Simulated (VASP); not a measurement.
What PBEsol and r²SCAN cost for Mo3Ag12S6

The system is an interface cell of composition Mo3Ag12S6. A run at the r²SCAN level (21 atoms, 9×9×1 k mesh) needed 90 min in VASP, with 1 MPI rank on an Intel Xeon (Emerald Rapids).

Cell: 21 atoms, edges of 5.413, 5.413 and 24.664 Å, angles of 90°, 90° and 120°. Single point with forces and stress, run with VASP 6.6.1. Settings: plane waves to 400 eV with PAW (Ag, Mo_sv, S); a 9×9×1 k mesh; no spin polarisation. PBEsol-D4 took 31 min with 1 MPI rank on an AMD EPYC (Zen 5). Result: no gap, largest force 0.020 eV/Å.

Another structure of this composition: 21 atoms, edges of 5.514, 5.514 and 24.759 Å, angles of 90°, 90° and 120°. Single point with forces and stress, computed with VASP 6.6.1. Settings: plane waves to 440 eV with PAW (Ag, Mo_sv, S); a 9×9×1 k mesh; no spin polarisation. r²SCAN took 90 min with 1 MPI rank on an Intel Xeon (Emerald Rapids). Result: no gap, largest force 0.023 eV/Å.

The time of r²SCAN includes a first step with PBE, which took 37 min.

Each step of the r²SCAN run was launched with:
    mpirun -np 1 vasp_std > vasp.out

Each time is the wall time of a single run on a host shared with other jobs, which makes it rough. The results hold for the settings shown, and need not be converged.
